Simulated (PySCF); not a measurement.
C8H12F2 at 2 levels of theory: results, times and hardware

C8H12F2 (SMILES FCC1C2CCC1C(F)C2) has 22 atoms, and is taken here as neutral and with spin multiplicity 1. An NMR calculation at the X3LYP/def2-SVP level (200 basis functions) took 32 s in PySCF, on 1 thread of an Intel Xeon Platinum 8375C (Ice Lake). Every run below took under a minute.

Neighbour distances: C–F 1.37 Å, C–C 1.52 to 1.55 Å, C–H 1.09 to 1.10 Å. NMR calculation, run with PySCF 2.14.0 (with in-house routines). Settings: def2-SVP (200 functions); density fitting. X3LYP took 32 s on 1 thread of an Intel Xeon Platinum 8375C (Ice Lake). Result: mean C shielding 141.7 ppm, mean H shielding 29.48 ppm, HOMO–LUMO gap 9.47 eV.

The geometry is the same as above. Single point, run with PySCF 2.14.0 (with in-house routines). Settings: def2-SVP (200 functions); density fitting. r²SCAN took 40 s on 1 thread of an Intel Xeon Platinum 8375C (Ice Lake). Result: energy −511.09790 hartree, HOMO–LUMO gap 8.42 eV, dipole 2.90 D.

Times are wall-clock times, each measured once on a shared host, where other jobs can slow it. The results hold for the settings shown, and need not be converged.
